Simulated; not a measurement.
# Timings for MoSBr4: PBE, PBE0 and more

MoSBr4 has 6 atoms, and is taken here with a charge of −1 and with spin multiplicity 2. A run at the PBE0-D4/def2-SVP level (177 basis functions) took 15 s, on 4 threads of an Arm Neoverse V2.

Neighbour distances: Mo–Br 2.47 Å, Mo–S 2.09 Å. Single points, computed with an electronic-structure code. Settings: def2-SVP (177 functions); unrestricted; no search from other starts; core potential. Hardware for each run: 4 threads of an Arm Neoverse V2.
- PBE-D4 (started from an earlier run): 7.5 s; energy −10760.32638 hartree
- HF (started from an earlier run): 24 s; energy −10753.60990 hartree
- PBE0-D4: 15 s; energy −10760.65760 hartree

No ratio to PBE-D4 is drawn for PBE0-D4, since the runs differ in settings. ⟨S²⟩ of the unrestricted determinant reaches 1.50, against 0.75 for a pure spin state.

The PBE0-D4 run was launched with `dft run in.yaml --threads 4 --pin off --events-out ev --progress --plain --max-ram 4787MiB`.

Each time is the wall time of a single run on a host shared with other jobs, which makes it rough. The program was a development build of December 2026, and later builds may differ in speed. The results hold for the settings shown, and need not be converged.
